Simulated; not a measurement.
# The cost of calculations on Ti2O4

Ti2O4 has 6 atoms, and is taken here with a charge of +1 and with spin multiplicity 2. A run at the CCSD(T)/def2-SVP level (118 basis functions) finished in 98 s, on 4 threads of an Arm Neoverse V2, building on an earlier run. Every run below took under five minutes.

Neighbour distances: Ti–Ti 2.71 Å, Ti–O 1.74 to 1.90 Å, O–O 1.43 Å. Single points, computed with an electronic-structure code. Settings: unrestricted; no search from other starts; started from an earlier run. Each run used 4 threads of an Arm Neoverse V2.

| Method | Basis | Energy (hartree) | Correlation energy (hartree) | Wall time | Notes |
| --- | --- | --- | --- | --- | --- |
| PBE-D4 | def2-TZVP (214 functions) | −1999.14104 | – | 7.0 s | also forces |
| B97M-V | def2-TZVP (214 functions) | −1999.32267 | – | 25 s |  |
| r²SCAN-D4 | def2-TZVP (214 functions) | −1999.66110 | – | 17 s |  |
| BHLYP-D4 | def2-TZVP (214 functions) | −1999.57894 | – | 28 s |  |
| LC-ωPBE | def2-TZVP (214 functions) | −1999.25782 | – | 19 s |  |
| PBE0-D4 | def2-TZVP (214 functions) | −1999.10869 | – | 25 s |  |
| MP2 | def2-TZVP (214 functions) | −1997.90702 | −1.67267 | 10 s | 14 frozen orbitals |
| CCSD(T) | def2-SVP (118 functions) | −1997.00268 | −1.38685 | 98 s | 14 frozen orbitals |

No ratio to PBE-D4/def2-TZVP is drawn for the higher levels, since the runs differ in settings.

The CCSD(T)/def2-SVP run was launched with `dft run in.yaml --threads 4 --pin off --events-out ev --progress --plain --max-ram 4787MiB`.

Times are wall-clock times, each measured once on a host shared with other jobs, which makes it rough. The program was a development build of December 2026, and later builds may differ in speed. Results belong to these settings; their convergence is not shown here.
